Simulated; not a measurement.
# How long does HSE06 take for C3H6BCl2N?

C3H6BCl2N (SMILES CC#[N+][B-](C)(Cl)Cl) has 13 atoms, and is taken here as neutral and with spin multiplicity 3, which need not be its ground state. A run at the HSE06/x2c-TZVPPall level (323 basis functions) took 2.8 min, on 4 threads of an Arm Neoverse V2.

Neighbour distances include: B–Cl 1.85 Å, C–N 1.14 Å, C–C 1.44 Å, B–N 1.59 Å. Single point with forces, computed with an electronic-structure code. Settings: x2c-TZVPPall (323 functions); unrestricted; scalar-relativistic. HSE06 took 2.8 min on 4 threads of an Arm Neoverse V2. Result: energy −1120.25430 hartree, dipole 2.56 D.

Another geometry was used too. Neighbour distances include: B–Cl 1.85 Å, C–N 1.15 Å, C–C 1.42 Å, B–N 1.50 Å. Single point, run with an electronic-structure code. Settings: def2-SVP (136 functions); unrestricted; no search from other starts. r²SCAN-D4 took 9.6 s on 2 threads of an Intel Xeon at 2.7 GHz. Result: energy −1117.21550 hartree.

The HSE06/x2c-TZVPPall run was launched with `dft run in.yaml --threads 4 --pin off --events-out ev --progress --plain --max-ram 11315MiB`.

Times are wall-clock times, each measured once on a shared host, where other jobs can slow it. The program was a development build of December 2026, and later builds may differ in speed. Unless noted, its times include a search for a lower state from other starts. The results hold for the settings shown, and need not be converged.
